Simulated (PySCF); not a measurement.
How long does PBE0 take for C4H11FO2Si2?

C4H11FO2Si2 (SMILES C[SiH](C=O)O[SiH](C)CF) has 20 atoms, and is taken here as neutral and with spin multiplicity 1. A run at the PBE0/def2-SVP level (189 basis functions) finished in 11 s in PySCF, on 1 thread of an Intel Xeon 6975P-C (Granite Rapids). Every run below took under a minute.

Neighbour distances include: Si–O 1.62 to 1.63 Å, Si–C 1.89 to 1.92 Å, C–F 1.38 Å, C–O 1.20 Å. Single point, run with PySCF 2.14.0 (with in-house routines). Settings: def2-SVP (189 functions); density fitting. PBE0 took 11 s on 1 thread of an Intel Xeon 6975P-C (Granite Rapids). Result: energy −987.20950 hartree, HOMO–LUMO gap 5.41 eV, dipole 3.76 D.

The geometry is the same as above. NMR calculation, run with PySCF 2.14.0 (with in-house routines). Settings: 6-31G* (156 functions); density fitting. KT3 took 29 s on 1 thread of an Intel Xeon 6975P-C (Granite Rapids). Result: mean C shielding 121.4 ppm, mean H shielding 29.54 ppm, HOMO–LUMO gap 3.08 eV.

Times are wall-clock times, each measured once on a shared host, where other jobs can slow it. The results hold for the settings shown, and need not be converged.
